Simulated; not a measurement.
# How long does r²SCAN take for RuCo3Al4?

The system is a crystal of composition RuCo3Al4. A run at the r²SCAN level (8 atoms, 10×10×10 k mesh) needed 81 s, on 1 thread of an AMD EPYC 9R45 (Zen 5). Every run below took under five minutes.

Cell: 8 atoms, space group Im-3m, edges of 5.018 Å, angles of 109.5°, 12.16 Å³ per atom. Single points with forces, stress, bands on a path, DOS, Bader charges and populations, run with an electronic-structure code. Settings: a 10×10×10 k mesh; no spin polarisation. Each one ran with 1 thread of an AMD EPYC 9R45 (Zen 5).
- PBE (plane waves to 420 eV with PAW; also fields on a grid): 87 s; no gap, pressure 0.0 GPa
- r²SCAN (plane waves to 500 eV with PAW): 81 s; no gap, pressure −5.2 GPa

No cost ratio is given, since the runs differ in settings.

The r²SCAN run was launched with `dft run input.yaml --threads 1 --pin off --max-ram 2560MiB --backend cpu --events-out ev --progress --plain --runs-dir out`.

Times are wall-clock times, each measured once on a host shared with other jobs, which makes it rough. The program was a development build of December 2026, and later builds may differ in speed. The results hold for the settings shown, and need not be converged.
